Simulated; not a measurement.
How long does CCSD(T) take for CH7OSi?

CH7OSi has 10 atoms, and is taken here as neutral and with spin multiplicity 2. A run at the CCSD(T)/def2-TZVPP level (202 basis functions) took 1.9 min, on 4 threads of an Arm Neoverse V1. Every run below took under five minutes.

Neighbour distances: Si–O 1.64 Å, C–O 1.41 Å, Si–H 1.48 to 1.49 Å, C–H 1.09 to 1.10 Å. No bond of normal length joins CH6OSi and H, which come within 3.07 Å. Single points, computed with an electronic-structure code. Settings: unrestricted. Hardware for each run: 4 threads of an Arm Neoverse V1.

Method     Basis                       Energy (hartree)  Correlation energy (hartree)  Wall time  Notes
LDA        def2-TZVPP (202 functions)  −404.87056        –                             1.0 s
PBE-D4     def2-TZVPP (202 functions)  −406.71307        –                             1.9 s
B97M-V     def2-TZVPP (202 functions)  −406.90924        –                             8.0 s
r²SCAN-D4  def2-TZVPP (202 functions)  −406.91601        –                             3.8 s
HF         STO-3G (26 functions)       −400.81142        –                             0.10 s
B3LYP-D4   def2-TZVPP (202 functions)  −407.04878        –                             2.4 s
PBE0-D4    def2-TZVPP (202 functions)  −406.75415        –                             2.6 s
ωB97M-V    def2-TZVPP (202 functions)  −406.92150        –                             7.0 s
PBE-QIDH   def2-TZVPP (202 functions)  −406.65309        –                             3.2 s      7 frozen orbitals
MP2        def2-QZVPP (394 functions)  −406.34218        −0.58466                      13 s       7 frozen orbitals
RPA@PBE    def2-TZVPP (202 functions)  −406.65444        −0.95358                      3.4 s      7 frozen orbitals
CCSD(T)    def2-TZVPP (202 functions)  −406.34297        −0.60091                      1.9 min    7 frozen orbitals

No ratio to PBE-D4/def2-TZVPP is drawn for the higher levels, because of different settings or searches for a lower state.

The CCSD(T)/def2-TZVPP run was launched with:
    dft run in.yaml --threads 4 --pin off --events-out ev --progress --plain --max-ram 9574MiB

Each time is the wall time of a single run on a shared host, where other jobs can slow it. The program was a development build of December 2026, and later builds may differ in speed. Unless noted, its times include a search for a lower state from other starts. Results belong to these settings; their convergence is not shown here.
